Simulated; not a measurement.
# What PBE and PBE0 cost for BH2ClF

BH2ClF has 5 atoms, and is taken here as neutral and with spin multiplicity 2. A geometry optimisation at the PBE0-D4/cc-pVDZ level (56 basis functions) needed 14 s, on 2 threads of an Arm Neoverse V2.

Neighbour distances at the start: Cl–F 1.61 Å, B–H 1.20 Å. No bond of normal length joins BH2 and ClF, which come within 2.52 Å. Geometry optimisation, run with an electronic-structure code. Settings: cc-pVDZ (56 functions); unrestricted. PBE0-D4 took 14 s on 2 threads of an Arm Neoverse V2. Result: energy −585.78053 hartree, dipole 0.94 D.

Neighbour distances at the start: Cl–F 1.61 Å, B–H 1.20 Å. No bond of normal length joins BH2 and ClF, which come within 3.05 Å. Geometry optimisation, computed with an electronic-structure code. Settings: cc-pVDZ (56 functions); unrestricted. PBE took 35 s on 1 thread of an Intel Xeon Platinum 8488C (Sapphire Rapids). Result: energy −585.67714 hartree, dipole 2.66 D.

The PBE0-D4 run was launched with `dft run input.yaml --threads 2 --pin off --max-ram 3072MiB --backend cpu --events-out ev --progress --plain --runs-dir out`.

Times are wall-clock times, each measured once on a host shared with other jobs, which makes it rough. The program was a development build of December 2026, and later builds may differ in speed. Unless noted, its times include a search for a lower state from other starts. The results hold for the settings shown, and need not be converged.
